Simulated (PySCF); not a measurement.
# What KT3 and PBE0 cost for C5H4F3NS

C5H4F3NS (SMILES CSC(F)=C(C#N)C(F)F) has 14 atoms, and is taken here as neutral and with spin multiplicity 1. An NMR calculation at the PBE0/pcSseg-1 level (197 basis functions) needed 92 s in PySCF, on 1 thread of an AMD EPYC.

Neighbour distances include: C–S 1.74 to 1.82 Å, C–F 1.34 to 1.35 Å, C–N 1.15 Å, C–C 1.35 to 1.51 Å. NMR calculations, run with PySCF 2.14.0 (with in-house routines). Settings: density fitting.

| Method | Basis | Mean C shielding (ppm) | Mean H shielding (ppm) | HOMO–LUMO gap (eV) | Wall time | Hardware | Notes |
| --- | --- | --- | --- | --- | --- | --- | --- |
| KT3 | IGLO-II (257 functions) | 89.8 | 28.39 | 3.76 | 49 s | 1 thread, Arm Neoverse N1 | continuum solvent, tetrahydrofuran |
| PBE0 | pcSseg-1 (197 functions) | 80.4 | 28.09 | 5.71 | 92 s | 1 thread, AMD EPYC | also fields on a grid |

No cost ratio is given, since the runs differ in hardware and settings.

Times are wall-clock times, each measured once on a shared host, where other jobs can slow it. The results hold for the settings shown, and need not be converged.
